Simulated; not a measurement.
How long does PBE0 take for CHSeSi2?

CHSeSi2 has 5 atoms, and is taken here with a charge of +1 and with spin multiplicity 3, which need not be its ground state. A run at the PBE0/def2-TZVPD level (189 basis functions) took 20 s, on 2 threads of an Arm Neoverse V2.

Neighbour distances: Si–Se 2.42 Å, C–Se 2.16 Å, Si–C 1.89 Å, C–H 1.11 Å. Single point, computed with an electronic-structure code. Settings: def2-TZVPD (189 functions); unrestricted. PBE0 took 20 s on 2 threads of an Arm Neoverse V2. Result: energy −3018.30064 hartree.

Another geometry was used too. Neighbour distances: Si–Se 2.43 Å, C–Se 2.08 Å, Si–C 1.90 Å, C–H 1.09 Å. Single point, computed with an electronic-structure code. Settings: def2-SVP (87 functions); unrestricted; no search from other starts. r²SCAN-D4 took 3.9 s on 2 threads of an Arm Neoverse V2. Result: energy −3018.25257 hartree.

The PBE0/def2-TZVPD run was launched with:
    dft run input.yaml --threads 2 --pin off --max-ram 4350MiB --events-out events.jsonl --progress --plain --runs-dir runs

Each time is the wall time of a single run on a host shared with other jobs, which makes it rough. The program was a development build of December 2026, and later builds may differ in speed. Unless noted, its times include a search for a lower state from other starts. The results hold for the settings shown, and need not be converged.
